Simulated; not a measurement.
# The cost of calculations on SnSbH2F3

SnSbH2F3 (SMILES [F][SnH2][Sb]([F])[F]) has 7 atoms, and is taken here as neutral and with spin multiplicity 1. A run at the r²SCAN-D4/def2-SVP level (104 basis functions) took 2.4 s, on 2 threads of an Intel Xeon Platinum 8488C (Sapphire Rapids). Every run below took under ten seconds.

Neighbour distances: Sn–Sb 2.87 Å, Sb–F 1.97 Å, Sn–F 1.97 Å, Sn–H 1.74 to 1.75 Å. Single points, computed with an electronic-structure code. Hardware for each run: 2 threads of an Intel Xeon Platinum 8488C (Sapphire Rapids).

| Method | Basis | Energy (hartree) | HOMO–LUMO gap (eV) | Wall time | Notes |
| --- | --- | --- | --- | --- | --- |
| r²SCAN-D4 | def2-SVP (104 functions) | −755.13998 | 3.69 | 2.4 s | no search from other starts; core potential |
| HF | STO-3G (71 functions) | −12509.93599 | – | 1.3 s |  |

No cost ratio is given, since the runs differ in settings.

The r²SCAN-D4/def2-SVP run was launched with `dft run input.yaml --threads 2 --pin off --max-ram 4350MiB --events-out events.jsonl --progress --plain --runs-dir runs`.

Each time is the wall time of a single run on a shared host, where other jobs can slow it. The times of the program are those of a development build of December 2026. Unless noted, its times include a search for a lower state from other starts. The results hold for the settings shown, and need not be converged.
